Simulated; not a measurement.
How long does RPA@HSE06 take for CH4OSiZn?

CH4OSiZn has 8 atoms, and is taken here with a charge of −1 and with spin multiplicity 2. A run at the RPA@HSE06/def2-TZVPP level (224 basis functions) needed 4.4 s, on 4 threads of an AMD EPYC 9R45 (Zen 5).

Neighbour distances include: Zn–Si 2.49 Å, Zn–O 1.89 Å, Zn–C 2.01 Å, Si–O 1.64 Å. Single point, computed with an electronic-structure code. Settings: def2-TZVPP (224 functions); unrestricted. RPA@HSE06 (12 frozen orbitals) took 4.4 s on 4 threads of an AMD EPYC 9R45 (Zen 5). Result: energy −2183.64946 hartree, correlation energy −1.81054 hartree.

Another geometry was used too. Neighbour distances include: Zn–Si 2.43 Å, Zn–O 1.85 Å, Zn–C 1.97 Å, Si–O 1.62 Å. The geometry need not be a minimum. Single point with forces, computed with an electronic-structure code. Settings: def2-TZVP (171 functions); unrestricted. B3LYP-D4 took 1.8 s on 4 threads of an AMD EPYC 9R45 (Zen 5). Result: energy −2184.79922 hartree.

The RPA@HSE06/def2-TZVPP run was launched with:
    dft run in.yaml --threads 4 --pin off --events-out ev --progress --plain --max-ram 10444MiB

Times are wall-clock times, each measured once on a host shared with other jobs, which makes it rough. The program was a development build of December 2026, and later builds may differ in speed. Unless noted, its times include a search for a lower state from other starts. Results belong to these settings; their convergence is not shown here.
